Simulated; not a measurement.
CH4BInSi: results and run times by method

CH4BInSi has 8 atoms, and is taken here as neutral and with spin multiplicity 1. A run at the r²SCAN-D4/def2-SVP level (92 basis functions) took 7.5 s, on 1 thread of an AMD EPYC (Zen 3). Every run below took under ten seconds.

Neighbour distances include: In–Si 2.89 Å, Si–C 1.79 Å, B–C 1.50 Å, C–H 1.09 Å. No bond of normal length joins CH3BInSi and H, which come within 2.20 Å. Single points, computed with an electronic-structure code. Hardware for each run: 1 thread of an AMD EPYC (Zen 3).

Method     Basis                    Energy (hartree)  Wall time  Notes
r²SCAN-D4  def2-SVP (92 functions)  −544.72427        7.5 s      no search from other starts; core potential
HF         STO-3G (50 functions)    −6032.34479       2.6 s

No ratio is drawn from the two times, since the runs differ in settings.

The r²SCAN-D4/def2-SVP run was launched with:
    dft run input.yaml --threads 1 --pin off --max-ram 2610MiB --events-out events.jsonl --progress --plain --runs-dir runs

Each time is the wall time of a single run on a host shared with other jobs, which makes it rough. The program was a development build of December 2026, and later builds may differ in speed. Unless noted, its times include a search for a lower state from other starts. Results belong to these settings; their convergence is not shown here.
